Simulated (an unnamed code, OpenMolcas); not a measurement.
# Timings for CH5GaO2: PBE, CCSD(T) and more

CH5GaO2 (SMILES [CH3][Ga]([OH])[OH]) has 9 atoms, and is taken here as neutral and with spin multiplicity 3, which need not be its ground state. A run at the CCSD(T)/cc-pVDZ level (94 basis functions) needed 5.2 min in the unnamed code, on 1 thread of an Arm Neoverse V2.

Neighbour distances: Ga–O 1.79 Å, Ga–C 1.94 Å, O–H 0.96 Å, C–H 1.09 Å. Single points, computed with the unnamed code. Settings: cc-pVDZ (94 functions); unrestricted. Each run used 1 thread of an Arm Neoverse V2.

| Method | Energy (hartree) | Correlation energy (hartree) | Wall time | Notes |
| --- | --- | --- | --- | --- |
| PBE | −2115.72612 | – | 71 s |  |
| SVWN5 | −2111.75041 | – | 30 s |  |
| HF | −2113.56836 | – | 66 s |  |
| B3LYP | −2116.27499 | – | 65 s |  |
| PBE0 | −2115.75669 | – | 71 s |  |
| ωB97M-V | −2116.02513 | – | 8.2 min |  |
| B2PLYP | −2115.61983 | – | 2.4 min | 12 frozen orbitals |
| MP2 | −2114.14468 | −0.57633 | 62 s | 12 frozen orbitals |
| RPA@PBE | −2114.50274 | −1.04586 | 1.8 min | 12 frozen orbitals |
| CCSD(T) | −2114.20192 | −0.63356 | 5.2 min | 12 frozen orbitals |

No ratio to PBE is drawn for the higher levels, because of different settings or searches for a lower state. MP2 gives 91 % of the correlation energy of CCSD(T).

The geometry is the same as above. Single points, run with OpenMolcas 26.06. Settings: cc-pVDZ (94 functions); unrestricted. Hardware for each run: 1 thread of an AMD EPYC 7R43 (Zen 3).

| Method | Energy (hartree) | Dipole (D) |
| --- | --- | --- |
| BLYP | −2116.25189 | 0.78 |
| r²SCAN | −2116.11811 | 1.33 |
| HF | −2113.53513 | 4.64 |
| B3LYP | −2116.27498 | 1.11 |

The CCSD(T) run was launched with `dft run in.yaml --threads 1 --pin off --max-ram 3480MiB --events-out events.jsonl --progress --plain --runs-dir runs`.

Each time is the wall time of a single run on a host shared with other jobs, which makes it rough. The times of the unnamed code are those of a development build of December 2026. Unless noted, its times include a search for a lower state from other starts. The results hold for the settings shown, and need not be converged.
